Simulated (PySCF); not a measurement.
# The cost of calculations on C6H7FO

C6H7FO (SMILES CC1C=CC(=O)C1F) has 15 atoms, and is taken here as neutral and with spin multiplicity 1. An NMR calculation at the B3LYP/pcSseg-1 level (171 basis functions) took 64 s in PySCF, on 1 thread of an Intel Xeon at 2.5 GHz. Every run below took under five minutes.

Neighbour distances: C–F 1.36 Å, C–O 1.20 Å, C–C 1.34 to 1.54 Å, C–H 1.09 to 1.11 Å. NMR calculations, run with PySCF 2.14.0 (with in-house routines). Settings: pcSseg-1 (171 functions); density fitting. Hardware for each run: 1 thread of an Intel Xeon at 2.5 GHz.

| Method | Mean C shielding (ppm) | Mean H shielding (ppm) | HOMO–LUMO gap (eV) | Wall time | Notes |
| --- | --- | --- | --- | --- | --- |
| B3LYP | 65.6 | 27.92 | 5.09 | 64 s |  |
| ωB97X-D | 70.1 | 27.72 | 9.46 | 64 s | continuum solvent, chloroform |

No ratio is drawn from the two times, since the runs differ in settings.

Each time is the wall time of a single run on a shared host, where other jobs can slow it. Results belong to these settings; their convergence is not shown here.
